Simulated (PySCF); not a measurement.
# The cost of calculations on C7H11N

C7H11N (SMILES C=C1CCC1=CCN) has 19 atoms, and is taken here as neutral and with spin multiplicity 1. An NMR calculation at the B3LYP/6-311G** level (210 basis functions) took 35 s in PySCF, on 1 thread of an Arm Neoverse V2. Every run below took under a minute.

Neighbour distances: C–N 1.46 Å, C–C 1.32 to 1.54 Å, N–H 1.01 Å, C–H 1.08 to 1.10 Å. NMR calculations with field gradients, computed with PySCF 2.14.0 (with in-house routines). Settings: density fitting. Each one ran with 1 thread of an Arm Neoverse V2.

| Method | Basis | Mean C shielding (ppm) | Mean H shielding (ppm) | HOMO–LUMO gap (eV) | Wall time |
| --- | --- | --- | --- | --- | --- |
| B3LYP | 6-311G** (210 functions) | 93.8 | 29.02 | 5.01 | 35 s |
| PBE0 | pcSseg-1 (191 functions) | 95.0 | 28.47 | 5.39 | 31 s |

No cost ratio is given, since the runs differ in settings.

Each time is the wall time of a single run on a host shared with other jobs, which makes it rough. Results belong to these settings; their convergence is not shown here.
